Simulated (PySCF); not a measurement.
# C3H4FGa: results and run times by method

C3H4FGa (SMILES CC#[C][GaH][F]) has 9 atoms, and is taken here as neutral and with spin multiplicity 1. An NMR calculation at the B3LYP/pcSseg-2 level (263 basis functions) took 55 s in PySCF, on 1 thread of an Arm Neoverse N1. Every run below took under five minutes.

Neighbour distances include: Ga–F 1.76 Å, Ga–C 1.89 Å, C–C 1.22 to 1.45 Å, Ga–H 1.55 Å. NMR calculations, computed with PySCF 2.14.0 (with in-house routines). Settings: pcSseg-2 (263 functions); density fitting. Each run used 1 thread of an Arm Neoverse N1.

| Method | Mean C shielding (ppm) | Mean H shielding (ppm) | HOMO–LUMO gap (eV) | Wall time |
| --- | --- | --- | --- | --- |
| OPBE | 117.1 | 28.41 | 4.63 | 66 s |
| PBE | 109.7 | 28.29 | 4.35 | 64 s |
| B3LYP | 109.1 | 28.56 | 5.82 | 55 s |
| B97-2 | 114.5 | 28.59 | 6.07 | 55 s |
| PBE0 | 113.3 | 28.47 | 6.33 | 55 s |

On like hardware and at like settings, PBE0 took about 0.87 times as long as PBE. A ratio under one can come from fewer iterations or a quieter host.

Each time is the wall time of a single run on a shared host, where other jobs can slow it. The results hold for the settings shown, and need not be converged.
